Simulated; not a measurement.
# AlSiNH4F at 4 levels of theory: results, times and hardware

AlSiNH4F (SMILES [F][AlH][NH][SiH2]) has 8 atoms, and is taken here as neutral and with spin multiplicity 2. A run at the CCSD(T)/def2-SVP level (84 basis functions) took 13 s, on 2 threads of an AMD EPYC 7R43 (Zen 3).

Neighbour distances include: Al–F 1.67 Å, Si–N 1.74 Å, Al–N 1.78 Å, Si–H 1.50 Å. Single points, computed with an electronic-structure code. Settings: unrestricted. Each one ran with 2 threads of an AMD EPYC 7R43 (Zen 3).

| Method | Basis | Energy (hartree) | Correlation energy (hartree) | Dipole (D) | Wall time | Notes |
| --- | --- | --- | --- | --- | --- | --- |
| PBE0 | def2-TZVPD (199 functions) | −688.69228 | – | 0.82 | 13 s | also forces |
| MP2 | def2-TZVPP (202 functions) | −687.90148 | −0.64330 | – | 6.0 s | 12 frozen orbitals |
| CCSD(T) | def2-SVP (84 functions) | −687.41594 | −0.54599 | – | 13 s | 12 frozen orbitals |

No ratio to PBE0/def2-TZVPD is drawn for MP2/def2-TZVPP or CCSD(T)/def2-SVP, since the runs differ in settings.

Another geometry was used too. Neighbour distances include: Al–F 1.65 Å, Si–N 1.74 Å, Al–N 1.79 Å, Si–H 1.47 Å. Single point, run with an electronic-structure code. Settings: def2-SVP (84 functions); unrestricted; no search from other starts. r²SCAN-D4 took 3.3 s on 2 threads of an AMD EPYC 7R43 (Zen 3). Result: energy −688.57359 hartree.

The CCSD(T)/def2-SVP run was launched with `dft run input.yaml --threads 2 --pin off --max-ram 4350MiB --events-out events.jsonl --progress --plain --runs-dir runs`.

Each time is the wall time of a single run on a shared host, where other jobs can slow it. The times of the program are those of a development build of December 2026. Unless noted, its times include a search for a lower state from other starts. Results belong to these settings; their convergence is not shown here.
